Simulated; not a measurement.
# How long does r²SCAN take for W2N3?

The system is a crystal of composition W2N3. A relaxation of cell and atoms at the r²SCAN level (5 atoms, 6×6×4 k mesh) needed 2.8 min, on 1 thread of an Arm Neoverse V2. Every run below took under five minutes.

Starting cell: 5 atoms, space group P-3m1, edges of 3.426, 3.426 and 5.330 Å, angles of 90°, 90° and 120°, 10.83 Å³ per atom. Relaxations of cell and atoms, computed with an electronic-structure code. Settings: a 6×6×4 k mesh.

| Method | Basis | Relaxed volume (Å³/atom) | Gap (eV) | Wall time | Hardware | Notes |
| --- | --- | --- | --- | --- | --- | --- |
| PBE | PAW, 420 eV | 9.84 | none | 40 s | 1 thread, Intel Xeon Platinum 8259CL (Cascade Lake) | no spin polarisation |
| r²SCAN | PAW, 500 eV | 9.69 | none | 2.8 min | 1 thread, Arm Neoverse V2 | spin-polarised; also populations |

No ratio is drawn from the two times, since the runs differ in hardware and settings.

The r²SCAN run was launched with `dft run input.yaml --threads 1 --pin off --max-ram 3072MiB --backend cpu --events-out ev --progress --plain --runs-dir out`.

Each time is the wall time of a single run on a shared host, where other jobs can slow it. The program was a development build of December 2026, and later builds may differ in speed. Some runs may not have reached the lowest state. Results belong to these settings; their convergence is not shown here.
